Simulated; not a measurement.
# The cost of calculations on InBNH2ClF

InBNH2ClF has 7 atoms, and is taken here as neutral and with spin multiplicity 2. A run at the CCSD(T)/def2-SVP level (96 basis functions) took 18 s, on 2 threads of an Intel Xeon 6975P-C (Granite Rapids). Every run below took under a minute.

Neighbour distances include: In–Cl 2.82 Å, In–N 2.46 Å, B–Cl 1.95 Å, B–F 1.40 Å. Single points, run with an electronic-structure code. Settings: unrestricted; core potential. Each one ran with 2 threads of an Intel Xeon 6975P-C (Granite Rapids).

| Method | Basis | Energy (hartree) | Correlation energy (hartree) | Wall time | Notes |
| --- | --- | --- | --- | --- | --- |
| MP2 | def2-TZVPP (213 functions) | −829.66921 | −1.01722 | 7.2 s | 12 frozen orbitals |
| CCSD(T) | def2-SVP (96 functions) | −828.96408 | −0.68728 | 18 s | 12 frozen orbitals |

No cost ratio is given, since the runs differ in settings.

The CCSD(T)/def2-SVP run was launched with `dft run input.yaml --threads 2 --pin off --max-ram 4350MiB --events-out events.jsonl --progress --plain --runs-dir runs`.

Times are wall-clock times, each measured once on a shared host, where other jobs can slow it. The times of the program are those of a development build of December 2026. Unless noted, its times include a search for a lower state from other starts. The results hold for the settings shown, and need not be converged.
